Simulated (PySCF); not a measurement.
# The cost of calculations on C6H8F2

C6H8F2 (SMILES FC(F)C1CC=CC1) has 16 atoms, and is taken here as neutral and with spin multiplicity 1. An NMR calculation at the PBE0/pcSseg-1 level (176 basis functions) finished in 22 s in PySCF, on 1 thread of an Arm Neoverse V1. Every run below took under a minute.

Neighbour distances: C–F 1.36 Å, C–C 1.32 to 1.54 Å, C–H 1.08 to 1.10 Å. NMR calculations, run with PySCF 2.14.0 (with in-house routines). Settings: density fitting. Each one ran with 1 thread of an Arm Neoverse V1.
- OLYP (aug-cc-pVDZ, 256 functions; also field gradients): 58 s; mean C shielding 112.2 ppm, mean H shielding 27.88 ppm, HOMO–LUMO gap 5.11 eV
- PBE (MINI, 48 functions): 7.5 s; mean C shielding 148.1 ppm, mean H shielding 26.81 ppm, HOMO–LUMO gap 5.21 eV
- PBE0 (pcSseg-1, 176 functions; also field gradients): 22 s; mean C shielding 100.5 ppm, mean H shielding 27.90 ppm, HOMO–LUMO gap 7.66 eV

No ratio to PBE/MINI is drawn for PBE0/pcSseg-1, since the runs differ in settings.

Times are wall-clock times, each measured once on a shared host, where other jobs can slow it. The results hold for the settings shown, and need not be converged.
